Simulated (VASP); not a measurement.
# Timings for VGa2S4: PBE and r²SCAN

The system is a crystal of composition VGa2S4. A run at the r²SCAN level (14 atoms, 6×6×6 k mesh) needed 63 min in VASP, with 1 MPI rank on an AMD EPYC (Zen 5).

Cell: 14 atoms, space group Fd-3m, edges of 7.254 Å, angles of 60°, 19.28 Å³ per atom. Single points with forces, stress and populations, computed with VASP 6.6.1. Settings: spin-polarised. Hardware for each run: 1 MPI rank on an AMD EPYC (Zen 5).
- PBE (plane waves to 500 eV with PAW (Ga_d, S, V_sv); 4×4×4 mesh; also fields on a grid): 12 min; no gap, pressure 0.0 GPa, largest force 0.021 eV/Å, net moment 5.23 μB
- r²SCAN (plane waves to 550 eV with PAW (Ga_d, S, V_sv); 6×6×6 mesh): 63 min; no gap, pressure −3.2 GPa, largest force 0.777 eV/Å, net moment 0.00 μB

No cost ratio is given, since the runs differ in settings. The time of r²SCAN includes a first step with PBE, which took 21 min.

Each step of the r²SCAN run was launched with `mpirun -np 1 vasp_std > vasp.out`.

Times are wall-clock times, each measured once on a shared host, where other jobs can slow it. Results belong to these settings; their convergence is not shown here.
